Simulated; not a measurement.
# C3H10Ti at 3 levels of theory: results, times and hardware

C3H10Ti has 14 atoms, and is taken here as neutral and with spin multiplicity 3, which need not be its ground state. A run at the PBE0-D4/def2-TZVP level (198 basis functions) took 17 s, on 4 threads of an Arm Neoverse V1.

Neighbour distances: Ti–C 2.04 Å, Ti–H 1.71 Å, C–H 1.10 to 1.11 Å. Single points, computed with an electronic-structure code. Settings: def2-TZVP (198 functions); unrestricted; no search from other starts. Hardware for each run: 4 threads of an Arm Neoverse V1.

| Method | Energy (hartree) | Wall time | Notes |
| --- | --- | --- | --- |
| PBE-D4 | −969.28652 | 4.9 s | started from an earlier run |
| r²SCAN-D4 | −969.56837 | 23 s | started from an earlier run |
| PBE0-D4 | −969.31482 | 17 s |  |

No ratio to PBE-D4 is drawn for r²SCAN-D4 or PBE0-D4, because of different settings or a start from an earlier run.

The PBE0-D4 run was launched with `dft run in.yaml --threads 4 --pin off --events-out ev --progress --plain --max-ram 3916MiB`.

Times are wall-clock times, each measured once on a host shared with other jobs, which makes it rough. The times of the program are those of a development build of December 2026. The results hold for the settings shown, and need not be converged.
